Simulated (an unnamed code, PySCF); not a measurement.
# Timings for C4H6N2O2S: r²SCAN, CCSD(T) and more

C4H6N2O2S (SMILES CS(=O)(=O)c1c[nH]cn1) has 15 atoms, and is taken here as neutral and with spin multiplicity 1. A run at the CCSD(T)/def2-SVP level (160 basis functions) needed 62 s in the unnamed code, on 4 threads of an Arm Neoverse V1.

Neighbour distances include: S–O 1.47 Å, C–S 1.78 to 1.80 Å, C–N 1.31 to 1.37 Å, C–C 1.38 Å. Single points, run with the unnamed code. Hardware for each run: 4 threads of an Arm Neoverse V1.

| Method | Basis | Energy (hartree) | Correlation energy (hartree) | Wall time | Notes |
| --- | --- | --- | --- | --- | --- |
| MP2 | def2-TZVPP (374 functions) | −812.95860 | −1.71178 | 13 s | 13 frozen orbitals |
| CCSD(T) | def2-SVP (160 functions) | −812.02947 | −1.46182 | 62 s | 13 frozen orbitals |

No cost ratio is given, since the runs differ in settings.

Another geometry was used too. Neighbour distances include: S–O 1.44 Å, C–S 1.78 to 1.81 Å, C–N 1.30 to 1.36 Å, C–C 1.37 Å. NMR calculation with field gradients and fields on a grid, run with PySCF 2.14.0 (with in-house routines). Settings: pcSseg-1 (190 functions); density fitting; PBE0. Result: mean C shielding 73.5 ppm, mean H shielding 26.14 ppm, HOMO–LUMO gap 7.18 eV.

Neighbour distances include: S–O 1.44 Å, C–S 1.78 to 1.81 Å, C–N 1.30 to 1.36 Å, C–C 1.37 Å. Single point, run with the unnamed code. Settings: def2-SVP (160 functions); no search from other starts. r²SCAN-D4 took 2.4 s on 4 threads of an Arm Neoverse V1. Result: energy −813.42550 hartree.

The CCSD(T)/def2-SVP run was launched with `dft run input.yaml --threads 4 --pin off --max-ram 7830MiB --events-out events.jsonl --progress --plain --runs-dir runs`.

Times are wall-clock times, each measured once on a shared host, where other jobs can slow it. The unnamed code was a development build of December 2026, and later builds may differ in speed. Unless noted, its times include a search for a lower state from other starts. The results hold for the settings shown, and need not be converged.
